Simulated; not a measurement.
# Timings for Ti36SiO71: PBEsol and r²SCAN

The system is a supercell of composition Ti36SiO71 with a charge of −1 per cell. A run at the r²SCAN level (108 atoms, 1×1×1 shifted k mesh) needed 14 s, on one NVIDIA GB200 GPU and 8 threads of an Arm Neoverse V2. Every run below took under a minute.

Cell: 108 atoms, edges of 11.311, 11.311 and 9.548 Å, angles of 90°, 11.31 Å³ per atom. Single point with forces, populations and analysis of states, run with an electronic-structure code. Settings: plane waves to 500 eV with PAW; a 1×1×1 shifted k mesh; spin-polarised; symmetry off. r²SCAN took 14 s on one NVIDIA GB200 GPU and 8 threads of an Arm Neoverse V2. Result: gap 0.15 eV, largest force 0.285 eV/Å, net moment 1.00 μB.

Starting cell: 108 atoms, edges of 11.311, 11.311 and 9.548 Å, angles of 90°, 11.31 Å³ per atom. Its atoms' positions may differ from those above. Relaxation of the atoms, run with an electronic-structure code. Further output: populations. Settings: plane waves to 420 eV with PAW; a 1×1×1 shifted k mesh; spin-polarised; symmetry off. PBEsol took 36 s on one NVIDIA GB200 GPU and 8 threads of an Arm Neoverse V2. Result: gap 0.09 eV, net moment 0.97 μB.

The r²SCAN run was launched with `dft run in.yaml --threads 8 --pin off --max-ram 118750MiB --runs-dir r --events-out ev --progress --plain --backend cuda --devices 0, --max-vram 170GiB`.

Times are wall-clock times, each measured once on a host shared with other jobs, which makes it rough. Other jobs may have used the GPU too. The program was a development build of December 2026, and later builds may differ in speed. With spin, its times can include a search for a lower state. Gaps lie between the cell's highest filled and lowest empty level on the k mesh. Some runs may not have reached the lowest state. Results belong to these settings; their convergence is not shown here.
